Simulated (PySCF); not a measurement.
# C6H15GaO at 2 levels of theory: results, times and hardware

C6H15GaO (SMILES C[CH2][GaH2-][O+]1CCCC1) has 23 atoms, and is taken here as neutral and with spin multiplicity 1. An NMR calculation at the PBE0/pcSseg-1 level (235 basis functions) needed 39 s in PySCF, on 1 thread of an Arm Neoverse V2. Every run below took under a minute.

Neighbour distances include: Ga–O 2.15 Å, Ga–C 1.99 Å, C–O 1.43 Å, C–C 1.52 to 1.54 Å. NMR calculations, run with PySCF 2.14.0 (with in-house routines). Settings: pcSseg-1 (235 functions); density fitting. Each one ran with 1 thread of an Arm Neoverse V2.

| Method | Mean C shielding (ppm) | Mean H shielding (ppm) | HOMO–LUMO gap (eV) | Wall time | Notes |
| --- | --- | --- | --- | --- | --- |
| PBE0 | 149.0 | 28.86 | 7.62 | 39 s | continuum solvent, methanol |
| ωB97X-D | 149.2 | 29.02 | 10.97 | 54 s |  |

No ratio is drawn from the two times, since the runs differ in settings.

Times are wall-clock times, each measured once on a host shared with other jobs, which makes it rough. Results belong to these settings; their convergence is not shown here.
